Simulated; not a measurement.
# How long does r²SCAN take for GeSiHSBr?

GeSiHSBr has 5 atoms, and is taken here as neutral and with spin multiplicity 1. A run at the r²SCAN-D4/def2-SVP level (105 basis functions) finished in 9.1 s, on 1 thread of an AMD EPYC (Zen 3).

Neighbour distances include: Ge–Br 2.69 Å, Si–Br 2.58 Å, Ge–S 2.30 Å, Ge–Si 2.47 Å. Single points, run with an electronic-structure code. Each one ran with 1 thread of an AMD EPYC (Zen 3).

| Method | Basis | Energy (hartree) | HOMO–LUMO gap (eV) | Wall time | Notes |
| --- | --- | --- | --- | --- | --- |
| r²SCAN-D4 | def2-SVP (105 functions) | −5338.60559 | 1.26 | 9.1 s | no search from other starts |
| HF | STO-3G (55 functions) | −5275.75036 | – | 2.3 s |  |

No cost ratio is given, since the runs differ in settings.

The r²SCAN-D4/def2-SVP run was launched with `dft run input.yaml --threads 1 --pin off --max-ram 2610MiB --events-out events.jsonl --progress --plain --runs-dir runs`.

Each time is the wall time of a single run on a host shared with other jobs, which makes it rough. The times of the program are those of a development build of December 2026. Unless noted, its times include a search for a lower state from other starts. Results belong to these settings; their convergence is not shown here.
